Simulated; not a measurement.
What HF and r²SCAN cost for C2HInLiO

C2HInLiO has 6 atoms, and is taken here as neutral and with spin multiplicity 2. A run at the r²SCAN-D4/def2-SVP level (82 basis functions) finished in 7.5 s, on 1 thread of an Intel Xeon at 2.5 GHz (Skylake/Cascade Lake). Every run below took under ten seconds.

Neighbour distances include: In–O 2.45 Å, In–C 2.57 Å, Li–In 2.88 Å, C–O 1.24 Å. Single points, computed with an electronic-structure code. Settings: unrestricted. Hardware for each run: 1 thread of an Intel Xeon at 2.5 GHz (Skylake/Cascade Lake).

Method     Basis                    Energy (hartree)  Wall time  Notes
r²SCAN-D4  def2-SVP (82 functions)  −349.52670        7.5 s      no search from other starts; core potential
HF         STO-3G (48 functions)    −5839.35138       7.8 s

No ratio is drawn from the two times, since the runs differ in settings.

The r²SCAN-D4/def2-SVP run was launched with:
    dft run input.yaml --threads 1 --pin off --max-ram 2610MiB --events-out events.jsonl --progress --plain --runs-dir runs

Times are wall-clock times, each measured once on a host shared with other jobs, which makes it rough. The program was a development build of December 2026, and later builds may differ in speed. Unless noted, its times include a search for a lower state from other starts. The results hold for the settings shown, and need not be converged.
